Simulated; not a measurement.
# MgGe32Si32 at 2 levels of theory: results, times and hardware

The system is a supercell of composition MgGe32Si32 with a charge of +2 per cell. A run at the HSE06 level (65 atoms, 1×1×1 shifted k mesh) needed 23 s, on one NVIDIA GB200 GPU and 8 threads of an Arm Neoverse V2. Every run below took under a minute.

Cell: 65 atoms, edges of 11.079 Å, angles of 90°, 20.92 Å³ per atom. Single point with forces, populations and analysis of states, computed with an electronic-structure code. Settings: plane waves to 420 eV with PAW; a 1×1×1 shifted k mesh; no spin polarisation; symmetry off. HSE06 took 23 s on one NVIDIA GB200 GPU and 8 threads of an Arm Neoverse V2. Result: gap 1.65 eV, largest force 0.077 eV/Å.

Starting cell: 65 atoms, edges of 11.079 Å, angles of 90°, 20.92 Å³ per atom. Its atoms' positions may differ from those above. Relaxation of the atoms, computed with an electronic-structure code. Further output: populations. Settings: plane waves to 420 eV with PAW; a 1×1×1 shifted k mesh; no spin polarisation; symmetry off. PBEsol took 4.7 s on one NVIDIA GB200 GPU and 8 threads of an Arm Neoverse V2. Result: gap 0.95 eV.

The HSE06 run was launched with `dft run in.yaml --threads 8 --pin off --max-ram 118750MiB --runs-dir r --events-out ev --progress --plain --backend cuda --devices 0, --max-vram 170GiB`.

Each time is the wall time of a single run on a shared host, where other jobs can slow it. Other jobs may have used the GPU too. The program was a development build of December 2026, and later builds may differ in speed. Gaps lie between the cell's highest filled and lowest empty level on the k mesh. Results belong to these settings; their convergence is not shown here.
